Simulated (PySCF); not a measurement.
# What TPSS and r²SCAN cost for EuNH6

EuNH6 has 8 atoms, and is taken here with a charge of −1 and with spin multiplicity 1. A run at the r²SCAN level (75 basis functions) needed 12 s in PySCF, on 2 threads of an Intel Xeon Platinum 8259CL (Cascade Lake), building on an earlier run.

Neighbour distances: Eu–N 2.72 Å, Eu–H 2.34 to 2.62 Å, N–H 1.02 to 1.05 Å. Single points with forces, computed with PySCF 2.14.0. Settings: Eu lcecp-0-SVP with ECP53, H def2-SVP, N def2-SVP (75 functions); density fitting; 7 f electrons in the core, outside the multiplicity; started from an earlier run. Each one ran with 2 threads of an Intel Xeon Platinum 8259CL (Cascade Lake).
- TPSS: 14 s; energy −87.67123 hartree, HOMO–LUMO gap 3.15 eV
- r²SCAN: 12 s; energy −87.62290 hartree, HOMO–LUMO gap 3.64 eV

No ratio is drawn from the two times, because of a start from an earlier run.

The r²SCAN run was launched with `OMP_NUM_THREADS=2 python run.py`.

Times are wall-clock times, each measured once on a shared host, where other jobs can slow it. The results hold for the settings shown, and need not be converged.
